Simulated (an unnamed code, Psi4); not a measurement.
MgH2S: results and run times by method

MgH2S (SMILES [MgH][SH]) has 4 atoms, and is taken here as neutral and with spin multiplicity 1.

Neighbour distances: Mg–S 2.30 Å, S–H 1.35 Å, Mg–H 1.69 Å. Single points, computed with the unnamed code. Settings: STO-3G (20 functions). Hardware for each run: 1 thread of an AMD EPYC 7R43 (Zen 3).

Method    Energy (hartree)  Correlation energy (hartree)  Wall time  Notes
BLYP      −592.46792        –                             1.3 s
PBE       −592.20744        –                             1.0 s
r²SCAN    −592.48508        –                             2.3 s
HF        −591.44641        –                             0.14 s
B3LYP     −592.54495        –                             0.99 s
PBE0      −592.29783        –                             0.97 s
ωB97M-V   −592.58576        –                             11 s
B2PLYP    −592.25005        –                             1.0 s      6 frozen orbitals
MP2       −591.50423        −0.05782                      0.16 s     6 frozen orbitals
RPA@PBE   −591.56713        −0.13554                      1.3 s      6 frozen orbitals
CCSD(T)   −591.52237        −0.07596                      0.26 s     6 frozen orbitals
CCSDT     −591.52249        −0.07608                      0.62 s     6 frozen orbitals
CCSDT(Q)  −591.52252        −0.07611                      0.61 s     6 frozen orbitals
CCSDTQ    −591.52252        −0.07611                      9.6 s      6 frozen orbitals
full CI   −591.52252        –                             13 s       6 frozen orbitals

With matching settings and hardware, ωB97M-V took about 10 times as long as PBE, RPA@PBE about 1.3 times and full CI about 12 times. No ratio to PBE is drawn for some of the others, because of different settings or a very short run. CCSDTQ lies 0.15 millihartree below CCSD(T).

The geometry is the same as above. Single points, run with Psi4 1.11.

Method   Basis                             Energy (hartree)  Correlation energy (hartree)  HOMO–LUMO gap (eV)  Dipole (D)  Notes
Teter93  cc-pCVTZ (146 functions)          −597.19969        –                             4.27                1.17        density fitting
TPSS     def2-SVP (46 functions)           −599.34399        –                             4.70                1.07
B3LYP    6-31G* (42 functions)             −599.50076        –                             5.66                1.32        Cartesian functions; also forces
MP2      cc-pVQZ (178 functions)           −598.60703        −0.24293                      –                   –           10 frozen orbitals; density fitting; density fitting for correlation
MP4      heavy-aug-cc-pVDZ (64 functions)  −598.55075        −0.21264                      –                   –           10 frozen orbitals; density fitting
CCSD     def2-TZVP (81 functions)          −598.58589        −0.24157                      –                   –           10 frozen orbitals; density fitting; density fitting for correlation

No ratio to Teter93/cc-pCVTZ is drawn for the higher levels, since the runs differ in hardware or settings.

The CCSD/def2-TZVP run was launched with:
    python job.py

Times are wall-clock times, each measured once on a host shared with other jobs, which makes it rough. The unnamed code was a development build of December 2026, and later builds may differ in speed. Unless noted, its times include a search for a lower state from other starts. Results belong to these settings; their convergence is not shown here.
